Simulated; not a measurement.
# The cost of calculations on HoPt2

The system is a crystal of composition HoPt2. A run at the r²SCAN+U level (6 atoms, 6×6×6 k mesh) took 6.5 min, on 1 thread of an Intel Xeon 6975P-C (Granite Rapids), building on an earlier run. Every run below took under ten minutes.

Starting cell: 6 atoms, space group Fd-3m, edges of 5.368 Å, angles of 60°, 18.23 Å³ per atom. Relaxation of cell and atoms, run with an electronic-structure code. Settings: plane waves to 690 eV with PAW (another set); a 4×4×4 k mesh; no spin polarisation. PBE took 24 s on 1 thread of an Arm Neoverse V2. Result: relaxed volume 18.77 Å³/atom, no gap.

Another cell: 6 atoms, space group Fd-3m, edges of 5.376 Å, angles of 60°, 18.31 Å³ per atom. Single point with forces, stress, DOS, Bader charges, populations and fields on a grid, computed with an electronic-structure code. Settings: plane waves to 500 eV with PAW; a 6×6×6 k mesh; spin-polarised; symmetry off; started from an earlier run. r²SCAN+U (U = 2.53 eV on Ho) took 6.5 min on 1 thread of an Intel Xeon 6975P-C (Granite Rapids). Result: no gap, pressure 1.6 GPa.

The r²SCAN+U run was launched with `dft run input.yaml --threads 1 --pin off --max-ram 2560MiB --backend cpu --events-out ev --progress --plain --runs-dir out`.

Each time is the wall time of a single run on a host shared with other jobs, which makes it rough. The times of the program are those of a development build of December 2026. Some runs may not have reached the lowest state. Results belong to these settings; their convergence is not shown here.
